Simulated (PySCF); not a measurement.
# C3H5F3OSi: results and run times by method

C3H5F3OSi (SMILES C=C(O[SiH3])C(F)(F)F) has 13 atoms, and is taken here as neutral and with spin multiplicity 1. An NMR calculation at the PBE0/pcSseg-1 level (168 basis functions) needed 19 s in PySCF, on 1 thread of an Arm Neoverse V2. Every run below took under a minute.

Neighbour distances include: Si–O 1.64 Å, C–F 1.34 Å, C–O 1.33 Å, C–C 1.33 to 1.51 Å. NMR calculations, run with PySCF 2.14.0 (with in-house routines). Settings: density fitting. Each run used 1 thread of an Arm Neoverse V2.

| Method | Basis | Mean C shielding (ppm) | Mean H shielding (ppm) | HOMO–LUMO gap (eV) | Wall time | Notes |
| --- | --- | --- | --- | --- | --- | --- |
| BP86 | MINI (49 functions) | 124.2 | 26.25 | 4.88 | 6.6 s |  |
| CAM-B3LYP | cc-pVDZ (141 functions) | 74.1 | 26.82 | 9.75 | 22 s | also field gradients |
| PBE0 | pcSseg-1 (168 functions) | 58.0 | 26.53 | 7.16 | 19 s |  |

No ratio to BP86/MINI is drawn for CAM-B3LYP/cc-pVDZ or PBE0/pcSseg-1, since the runs differ in settings.

Each time is the wall time of a single run on a shared host, where other jobs can slow it. The results hold for the settings shown, and need not be converged.
